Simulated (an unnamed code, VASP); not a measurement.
# The cost of calculations on Zn3Si26S3

The system is an interface cell of composition Zn3Si26S3. A run at the HSE06 level (32 atoms, 4×3×1 k mesh) finished in 25 s in the unnamed code, on one NVIDIA GB300 GPU and 8 threads of an Arm Neoverse V2.

Cell: 32 atoms, edges of 3.842, 5.433 and 30.638 Å, angles of 90°. Single point with forces, populations and analysis of states, run with the unnamed code. Settings: plane waves to 420 eV with PAW; a 4×3×1 k mesh; no spin polarisation. HSE06 took 25 s on one NVIDIA GB300 GPU and 8 threads of an Arm Neoverse V2. Result: gap 1.36 eV, largest force 0.255 eV/Å.

The cell is the same as above. Single point with forces and stress, computed with VASP 6.6.1. Settings: plane waves to 400 eV with PAW (S, Si, Zn); a 6×4×1 k mesh; no spin polarisation; PBEsol. Result: gap 0.64 eV, largest force 0.016 eV/Å.

The HSE06 run was launched with `dft run in.yaml --threads 8 --pin off --max-ram 118750MiB --runs-dir r --events-out ev --progress --plain --backend cuda --devices 0,`.

Each time is the wall time of a single run on a host shared with other jobs, which makes it rough. Other jobs may have used the GPU too. The unnamed code was a development build of December 2026, and later builds may differ in speed. Gaps lie between the cell's highest filled and lowest empty level on the k mesh. Results belong to these settings; their convergence is not shown here.
